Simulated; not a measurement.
C5H10S: results and run times by method

C5H10S (SMILES CC(C)CC=S) has 16 atoms, and is taken here as neutral and with spin multiplicity 1. A run at the CCSD(T)/def2-SVP level (138 basis functions) took 16 s, on 4 threads of an Arm Neoverse V2. Every run below took under a minute.

Neighbour distances: C–S 1.63 Å, C–C 1.50 to 1.55 Å, C–H 1.11 to 1.12 Å. Single points, computed with an electronic-structure code. Each one ran with 4 threads of an Arm Neoverse V2.

Method   Basis                       Energy (hartree)  Correlation energy (hartree)  Wall time  Notes
MP2      def2-TZVPP (337 functions)  −593.78878        −1.03642                      7.2 s      10 frozen orbitals
CCSD(T)  def2-SVP (138 functions)    −593.35162        −0.94836                      16 s       10 frozen orbitals

No ratio is drawn from the two times, since the runs differ in settings.

Another geometry was used too. Neighbour distances: C–S 1.62 Å, C–C 1.48 to 1.54 Å, C–H 1.09 to 1.10 Å. Single point, computed with an electronic-structure code. Settings: def2-SVP (138 functions); no search from other starts. r²SCAN-D4 took 1.6 s on 4 threads of an Arm Neoverse V2. Result: energy −594.30520 hartree.

The CCSD(T)/def2-SVP run was launched with:
    dft run input.yaml --threads 4 --pin off --max-ram 8700MiB --events-out events.jsonl --progress --plain --runs-dir runs

Each time is the wall time of a single run on a shared host, where other jobs can slow it. The times of the program are those of a development build of December 2026. Unless noted, its times include a search for a lower state from other starts. Results belong to these settings; their convergence is not shown here.
